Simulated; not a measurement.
# How long does MP2 take for B3OCl?

B3OCl (SMILES Cl[B]B1[B+]O1) has 5 atoms, and is taken here with a charge of +1 and with spin multiplicity 2. A run at the MP2/def2-TZVPP level (166 basis functions) needed 33 s, on 1 thread of an Intel Xeon at 2.5 GHz (Skylake/Cascade Lake).

Neighbour distances: B–Cl 1.62 Å, B–O 1.35 to 1.38 Å, B–B 1.61 to 1.63 Å. Single points, computed with an electronic-structure code. Settings: unrestricted. Each one ran with 1 thread of an Intel Xeon at 2.5 GHz (Skylake/Cascade Lake).

| Method | Basis | Energy (hartree) | Correlation energy (hartree) | Wall time | Notes |
| --- | --- | --- | --- | --- | --- |
| PBE0 | def2-TZVPD (197 functions) | −609.33616 | – | 1.9 min | also forces |
| MP2 | def2-TZVPP (166 functions) | −608.78154 | −0.62754 | 33 s | 9 frozen orbitals |
| CCSD(T) | def2-SVP (74 functions) | −608.37396 | −0.55284 | 27 s | 9 frozen orbitals |

No ratio to PBE0/def2-TZVPD is drawn for MP2/def2-TZVPP or CCSD(T)/def2-SVP, since the runs differ in settings.

Another geometry was used too. Neighbour distances: B–Cl 1.56 Å, B–O 1.31 to 1.38 Å, B–B 1.57 to 1.58 Å. Single point, computed with an electronic-structure code. Settings: def2-SVP (74 functions); unrestricted; no search from other starts. r²SCAN-D4 took 14 s on 1 thread of an Intel Xeon at 2.5 GHz (Skylake/Cascade Lake). Result: energy −609.22718 hartree.

A busy host probably lengthened the run of r²SCAN-D4.

The MP2/def2-TZVPP run was launched with `dft run input.yaml --threads 1 --pin off --max-ram 2610MiB --events-out events.jsonl --progress --plain --runs-dir runs`.

Times are wall-clock times, each measured once on a shared host, where other jobs can slow it. The times of the program are those of a development build of December 2026. Unless noted, its times include a search for a lower state from other starts. The results hold for the settings shown, and need not be converged.
